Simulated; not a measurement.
What PBE and PBE0 cost for C10H25GeN

C10H25GeN has 37 atoms, and is taken here with a charge of +1 and with spin multiplicity 2. A run at the PBE0-D4/def2-SVP level (311 basis functions) finished in 28 s, on 4 threads of an Arm Neoverse V2. Every run below took under a minute.

Neighbour distances include: Ge–N 1.86 Å, Ge–C 1.97 to 1.98 Å, C–N 1.47 Å, C–C 1.53 to 1.54 Å. Single points, run with an electronic-structure code. Settings: def2-SVP (311 functions); unrestricted; no search from other starts. Each run used 4 threads of an Arm Neoverse V2.

Method   Energy (hartree)  Wall time  Notes
PBE-D4   −2526.11447       15 s       started from an earlier run
PBE0-D4  −2526.25405       28 s

No cost ratio is given, since the runs differ in settings.

The PBE0-D4 run was launched with:
    dft run in.yaml --threads 4 --pin off --events-out ev --progress --plain --max-ram 6963MiB

Times are wall-clock times, each measured once on a host shared with other jobs, which makes it rough. The times of the program are those of a development build of December 2026. Results belong to these settings; their convergence is not shown here.
